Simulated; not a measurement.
# How long does r²SCAN take for SiPNH?

SiPNH has 4 atoms, and is taken here as neutral and with spin multiplicity 2. A run at the r²SCAN-D4/def2-SVP level (55 basis functions) needed 5.7 s, on 1 thread of an AMD EPYC (Zen 3). Every run below took under ten seconds.

Neighbour distances: Si–P 2.66 Å, P–N 1.57 Å, Si–N 1.72 Å, Si–H 1.51 Å. Single points, run with an electronic-structure code. Settings: unrestricted. Each run used 1 thread of an AMD EPYC (Zen 3).
- r²SCAN-D4 (def2-SVP, 55 functions; no search from other starts): 5.7 s; energy −685.77253 hartree
- HF (STO-3G, 24 functions): 4.5 s; energy −676.71264 hartree

No ratio is drawn from the two times, since the runs differ in settings. ⟨S²⟩ of the unrestricted determinant reaches 1.61, against 0.75 for a pure spin state.

The r²SCAN-D4/def2-SVP run was launched with `dft run input.yaml --threads 1 --pin off --max-ram 2610MiB --events-out events.jsonl --progress --plain --runs-dir runs`.

Each time is the wall time of a single run on a shared host, where other jobs can slow it. The times of the program are those of a development build of December 2026. Unless noted, its times include a search for a lower state from other starts. Results belong to these settings; their convergence is not shown here.
